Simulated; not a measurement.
# What PBE and CCSD(T) cost for N2H2Se

N2H2Se (SMILES N#N.[SeH2]) has 5 atoms, and is taken here as neutral and with spin multiplicity 1. A run at the CCSD(T)/def2-TZVPPD level (165 basis functions) needed 27 s, on 2 threads of an Intel Xeon Platinum 8488C (Sapphire Rapids).

Neighbour distances: N–N 1.09 Å, Se–H 1.47 Å. No bond of normal length joins N2 and H2Se, which come within 3.29 Å. Single points, run with an electronic-structure code. Each one ran with 2 threads of an Intel Xeon Platinum 8488C (Sapphire Rapids).

| Method | Basis | Energy (hartree) | Correlation energy (hartree) | HOMO–LUMO gap (eV) | Wall time | Notes |
| --- | --- | --- | --- | --- | --- | --- |
| BLYP-D4 | def2-TZVPPD (165 functions) | −2512.34881 | – | – | 1.3 s |  |
| PBE-D4 | def2-TZVPPD (165 functions) | −2511.83954 | – | – | 1.1 s |  |
| B97M-V | def2-TZVPPD (165 functions) | −2511.86765 | – | – | 3.4 s |  |
| r²SCAN-D4 | def2-TZVPPD (165 functions) | −2512.25032 | – | – | 1.9 s |  |
| HF | STO-3G (30 functions) | −2482.18526 | – | – | 0.15 s |  |
| B3LYP-D4 | def2-TZVPPD (165 functions) | −2512.36774 | – | – | 1.8 s |  |
| HSE06-D4 | def2-TZVPPD (165 functions) | −2511.90998 | – | – | 1.8 s |  |
| PBE0-D4 | def2-TZVPPD (165 functions) | −2511.91257 | – | 6.44 | 1.7 s |  |
| B2PLYP | def2-TZVPPD (165 functions) | −2511.87354 | – | – | 2.9 s | 11 frozen orbitals |
| MP2 | def2-QZVPPD (290 functions) | −2511.03519 | −0.98928 | – | 9.5 s | 11 frozen orbitals |
| CCSD(T) | def2-TZVPPD (165 functions) | −2510.69716 | −0.70277 | – | 27 s | 11 frozen orbitals |

At the same numerical settings on the same kind of machine, PBE0-D4/def2-TZVPPD took about 1.6 times as long as PBE-D4/def2-TZVPPD, B2PLYP/def2-TZVPPD about 2.8 times and CCSD(T)/def2-TZVPPD about 25 times. No ratio to PBE-D4/def2-TZVPPD is drawn for MP2/def2-QZVPPD, since the runs differ in settings.

The CCSD(T)/def2-TZVPPD run was launched with `dft run in.yaml --threads 2 --pin off --events-out ev --progress --plain --max-ram 5222MiB`.

Times are wall-clock times, each measured once on a shared host, where other jobs can slow it. The program was a development build of December 2026, and later builds may differ in speed. Unless noted, its times include a search for a lower state from other starts. The results hold for the settings shown, and need not be converged.
